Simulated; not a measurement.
# In3GaN4 at 2 levels of theory: results, times and hardware

The system is a crystal of composition In3GaN4. A run at the r²SCAN level (8 atoms, 8×8×8 k mesh) took 40 s, on 2 threads of an Arm Neoverse V2. Every run below took under a minute.

Cell: 8 atoms, space group I-42m, edges of 5.954 Å, angles of 131.6°, 131.6° and 70.8°, 14.43 Å³ per atom. Single points with forces, stress and bands on a path, computed with an electronic-structure code. Settings: an 8×8×8 k mesh; no spin polarisation. Hardware for each run: 2 threads of an Arm Neoverse V2.
- PBE (plane waves to 420 eV with PAW): 21 s; no gap, pressure 4.4 GPa, largest force 0.037 eV/Å
- r²SCAN (plane waves to 500 eV with PAW): 40 s; gap 0.26 eV, pressure 0.0 GPa, largest force 0.001 eV/Å

No cost ratio is given, since the runs differ in settings.

The r²SCAN run was launched with `dft run input.yaml --threads 2 --pin off --max-ram 3686MiB --backend cpu --events-out ev --progress --plain --runs-dir out`.

Times are wall-clock times, each measured once on a shared host, where other jobs can slow it. The times of the program are those of a development build of December 2026. Gaps are read on the k mesh, which can miss the band edges. Results belong to these settings; their convergence is not shown here.
